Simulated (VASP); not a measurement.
# The cost of calculations on Ge6H8

The system is a wire of composition Ge6H8. A run at the HSE06 level (14 atoms, 1×1×6 k mesh) took 11 min in VASP, on one NVIDIA H100 GPU and 4 MPI ranks on an AMD EPYC 7R13 (Zen 3).

Cell: 14 atoms, edges of 19.400, 19.400 and 4.013 Å, angles of 90°. Single points with forces and stress, run with VASP 6.6.1. Settings: no spin polarisation.

| Method | Basis | k mesh | Gap (eV) | Largest force (eV/Å) | Wall time | Hardware | Notes |
| --- | --- | --- | --- | --- | --- | --- | --- |
| PBEsol | PAW (Ge_d, H), 520 eV | 1×1×8 | 2.30 | 0.038 | 42 min | 1 MPI rank, Intel Xeon Platinum 8259CL (Cascade Lake) | also fields on a grid |
| HSE06 | PAW (Ge_d, H), 410 eV | 1×1×6 | 3.05 | 0.270 | 11 min | 1 × NVIDIA H100 + 4 MPI ranks, AMD EPYC 7R13 (Zen 3) | PRECFOCK = Fast |

No ratio is drawn from the two times, since the runs differ in hardware and settings. The time of HSE06 includes a first step with PBE, which took 3.2 min. A busy host probably lengthened the run of HSE06.

Each step of the HSE06 run was launched with `mpirun -np 4 vasp_std > vasp.out`.

Times are wall-clock times, each measured once on a shared host, where other jobs can slow it. Other jobs may have used the GPU too. Gaps lie between the cell's highest filled and lowest empty level on the k mesh. The results hold for the settings shown, and need not be converged.
